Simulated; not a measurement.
# How long does CCSD(T) take for C4H13BN2?

C4H13BN2 (SMILES CC(C)CB(N)N) has 20 atoms, and is taken here as neutral and with spin multiplicity 1. A run at the CCSD(T)/def2-SVP level (163 basis functions) finished in 58 s, on 4 threads of an Arm Neoverse V1. Every run below took under a minute.

Neighbour distances include: C–C 1.53 to 1.55 Å, B–N 1.42 Å, B–C 1.60 Å, N–H 1.01 Å. Single points, computed with an electronic-structure code. Hardware for each run: 4 threads of an Arm Neoverse V1.
- MP2 (def2-TZVPP, 399 functions; 7 frozen orbitals): 12 s; energy −294.07822 hartree, correlation energy −1.23737 hartree
- CCSD(T) (def2-SVP, 163 functions; 7 frozen orbitals): 58 s; energy −293.63684 hartree, correlation energy −1.12129 hartree

No ratio is drawn from the two times, since the runs differ in settings.

Another geometry was used too. Neighbour distances include: C–C 1.53 to 1.54 Å, B–N 1.40 Å, B–C 1.60 Å, N–H 1.00 Å. Single point, run with an electronic-structure code. Settings: def2-SVP (163 functions); no search from other starts. r²SCAN-D4 took 2.3 s on 4 threads of an Arm Neoverse V1. Result: energy −294.31167 hartree.

The CCSD(T)/def2-SVP run was launched with `dft run input.yaml --threads 4 --pin off --max-ram 7830MiB --events-out events.jsonl --progress --plain --runs-dir runs`.

Each time is the wall time of a single run on a shared host, where other jobs can slow it. The program was a development build of December 2026, and later builds may differ in speed. Unless noted, its times include a search for a lower state from other starts. Results belong to these settings; their convergence is not shown here.
